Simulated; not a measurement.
# CH3LiSi3 at 2 levels of theory: results, times and hardware

CH3LiSi3 has 8 atoms, and is taken here as neutral and with spin multiplicity 1. A run at the r²SCAN-D4/def2-SVP level (92 basis functions) took 3.6 s, on 1 thread of an Arm Neoverse V2. Every run below took under ten seconds.

Neighbour distances include: Si–Si 2.24 Å, Si–C 1.75 Å, Li–Si 2.55 Å, Li–C 2.31 Å. Single points, run with an electronic-structure code. Each run used 1 thread of an Arm Neoverse V2.
- r²SCAN-D4 (def2-SVP, 92 functions; no search from other starts): 3.6 s; energy −915.29151 hartree
- HF (STO-3G, 40 functions): 0.22 s; energy −903.05351 hartree

No ratio is drawn from the two times, since the runs differ in settings.

The r²SCAN-D4/def2-SVP run was launched with `dft run input.yaml --threads 1 --pin off --max-ram 2610MiB --events-out events.jsonl --progress --plain --runs-dir runs`.

Each time is the wall time of a single run on a shared host, where other jobs can slow it. The times of the program are those of a development build of December 2026. Unless noted, its times include a search for a lower state from other starts. Results belong to these settings; their convergence is not shown here.
